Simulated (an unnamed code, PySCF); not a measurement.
# Timings for C6H4F3N: CCSD(T) and more

C6H4F3N (SMILES FC(F)(F)c1cccnc1) has 14 atoms, and is taken here as neutral and with spin multiplicity 1. A run at the CCSD(T)/def2-SVP level (160 basis functions) finished in 4.0 min in the unnamed code, on 2 threads of an Intel Xeon at 2.5 GHz (Skylake/Cascade Lake).

Neighbour distances: C–F 1.34 to 1.35 Å, C–N 1.32 Å, C–C 1.38 to 1.50 Å, C–H 1.08 Å. NMR calculations, run with PySCF 2.14.0 (with in-house routines). Settings: density fitting.
- revPBE (pcSseg-0, 98 functions): mean C shielding 46.4 ppm, mean H shielding 24.65 ppm, HOMO–LUMO gap 3.55 eV
- PBE0 (pcSseg-1, 190 functions): mean C shielding 45.8 ppm, mean H shielding 23.12 ppm, HOMO–LUMO gap 6.44 eV

Another geometry was used too. Neighbour distances: C–F 1.33 to 1.34 Å, C–N 1.33 Å, C–C 1.39 to 1.50 Å, C–H 1.09 to 1.10 Å. Single points, computed with the unnamed code. Hardware for each run: 2 threads of an Intel Xeon at 2.5 GHz (Skylake/Cascade Lake).
- MP2 (def2-TZVPP, 366 functions; 10 frozen orbitals): 61 s; energy −584.41540 hartree, correlation energy −1.86650 hartree
- CCSD(T) (def2-SVP, 160 functions; 10 frozen orbitals): 4.0 min; energy −583.42354 hartree, correlation energy −1.56313 hartree

No cost ratio is given, since the runs differ in settings.

Neighbour distances: C–F 1.34 to 1.35 Å, C–N 1.32 Å, C–C 1.38 to 1.50 Å, C–H 1.08 Å. Single point, run with the unnamed code. Settings: def2-SVP (160 functions); no search from other starts. r²SCAN-D4 took 8.4 s on 2 threads of an Intel Xeon at 2.5 GHz (Skylake/Cascade Lake). Result: energy −584.60916 hartree, HOMO–LUMO gap 4.37 eV.

The CCSD(T)/def2-SVP run was launched with `dft run input.yaml --threads 2 --pin off --max-ram 5220MiB --events-out events.jsonl --progress --plain --runs-dir runs`.

Times are wall-clock times, each measured once on a shared host, where other jobs can slow it. The unnamed code was a development build of December 2026, and later builds may differ in speed. Unless noted, its times include a search for a lower state from other starts. The results hold for the settings shown, and need not be converged.
